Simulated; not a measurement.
The cost of calculations on CH5CaGa

CH5CaGa has 8 atoms, and is taken here as neutral and with spin multiplicity 1. A run at the r²SCAN-D4/def2-SVP level (95 basis functions) needed 2.0 s, on 2 threads of an Arm Neoverse V1. Every run below took under ten seconds.

Neighbour distances include: Ca–Ga 3.04 Å, Ga–C 2.01 Å, Ca–C 2.36 Å, Ca–H 1.89 Å. No bond of normal length joins CH3CaGa, H and H, which come within 0.82 Å. Single points, computed with an electronic-structure code. Each run used 2 threads of an Arm Neoverse V1.

Method     Basis                    Energy (hartree)  Wall time  Notes
r²SCAN-D4  def2-SVP (95 functions)  −2643.00985       2.0 s      no search from other starts
HF         STO-3G (41 functions)    −2610.92819       0.95 s

No cost ratio is given, since the runs differ in settings.

The r²SCAN-D4/def2-SVP run was launched with:
    dft run input.yaml --threads 2 --pin off --max-ram 4350MiB --events-out events.jsonl --progress --plain --runs-dir runs

Times are wall-clock times, each measured once on a host shared with other jobs, which makes it rough. The times of the program are those of a development build of December 2026. Unless noted, its times include a search for a lower state from other starts. Results belong to these settings; their convergence is not shown here.
